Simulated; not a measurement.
# The cost of calculations on C3H9O3Pr

C3H9O3Pr has 16 atoms, and is taken here with a charge of +1 and with spin multiplicity 4, which need not be its ground state. A run at the PBE0-D4/def2-TZVP level (333 basis functions) needed 6.8 min, on 4 threads of an Intel Xeon at 2.7 GHz. Every run below took under ten minutes.

Neighbour distances: Pr–O 2.09 to 2.10 Å, Pr–C 3.45 to 3.47 Å, C–O 1.39 Å, C–H 1.11 Å. Single points, run with an electronic-structure code. Settings: def2-TZVP (333 functions); unrestricted; no search from other starts; core potential. Each run used 4 threads of an Intel Xeon at 2.7 GHz.
- PBE-D4 (started from an earlier run): 85 s; energy −861.94657 hartree
- HF (started from an earlier run): 3.0 min; energy −858.80850 hartree
- PBE0-D4: 6.8 min; energy −861.90283 hartree

No ratio to PBE-D4 is drawn for PBE0-D4, since the runs differ in settings.

The PBE0-D4 run was launched with `dft run in.yaml --threads 4 --pin off --events-out ev --progress --plain --max-ram 6963MiB`.

Times are wall-clock times, each measured once on a shared host, where other jobs can slow it. The times of the program are those of a development build of December 2026. The results hold for the settings shown, and need not be converged.
